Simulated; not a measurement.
# Timings for Ca3PBr3: PBE and r²SCAN

The system is a crystal of composition Ca3PBr3. A run at the r²SCAN level (7 atoms, 3×3×3 k mesh) finished in 6.6 s, on 1 thread of an Arm Neoverse V2. Every run below took under ten seconds.

Cell: 7 atoms, space group Pm-3m, edges of 5.925 Å, angles of 90°, 29.71 Å³ per atom. Single point with forces and stress, run with an electronic-structure code. Settings: plane waves to 500 eV with PAW; a 3×3×3 k mesh; no spin polarisation. r²SCAN took 6.6 s on 1 thread of an Arm Neoverse V2. Result: gap 2.05 eV, pressure −1.1 GPa.

Another cell: 7 atoms, space group Pm-3m, edges of 5.767 Å, angles of 90°, 27.40 Å³ per atom. Single point with forces and stress, computed with an electronic-structure code. Settings: plane waves to 420 eV with PAW; a 3×3×3 k mesh; no spin polarisation. PBE took 2.4 s on 1 thread of an Arm Neoverse V1. Result: gap 1.54 eV, pressure 2.8 GPa.

The r²SCAN run was launched with `dft run input.yaml --threads 1 --pin off --max-ram 2560MiB --backend cpu --events-out ev --progress --plain --runs-dir out`.

Times are wall-clock times, each measured once on a host shared with other jobs, which makes it rough. The program was a development build of December 2026, and later builds may differ in speed. Gaps are read on the k mesh, which can miss the band edges. Results belong to these settings; their convergence is not shown here.
